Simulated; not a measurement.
# Timings for Sr16Ti16O47: PBE, HSE06 and more

The system is a supercell of composition Sr16Ti16O47 with a charge of +2 per cell. A run at the HSE06 level (79 atoms, 1×1×1 k mesh) needed 17 s, on one NVIDIA H100 GPU and 4 threads of an AMD EPYC 7R13 (Zen 3). Every run below took under a minute.

Cell: 79 atoms, edges of 11.134 Å, angles of 60°, 12.35 Å³ per atom. Single points with forces, run with an electronic-structure code. Settings: no spin polarisation. Hardware for each run: one NVIDIA H100 GPU and 4 threads of an AMD EPYC 7R13 (Zen 3).

| Method | Basis | k mesh | Gap (eV) | Largest force (eV/Å) | Wall time |
| --- | --- | --- | --- | --- | --- |
| PBE | PAW (an earlier set), 420 eV | 1×1×1 shifted | 2.60 | 0.220 | 2.3 s |
| r²SCAN | PAW (an earlier set), 500 eV | 1×1×1 | 2.87 | 0.114 | 1.9 s |
| HSE06 | PAW (an earlier set), 420 eV | 1×1×1 | 4.01 | 0.350 | 17 s |

No ratio to PBE is drawn for r²SCAN or HSE06, since the runs differ in settings.

Times are wall-clock times, each measured once on a host shared with other jobs, which makes it rough. Other jobs may have used the GPU too. The program was a development build of December 2026, and later builds may differ in speed. Gaps lie between the cell's highest filled and lowest empty level on the k mesh. The results hold for the settings shown, and need not be converged.
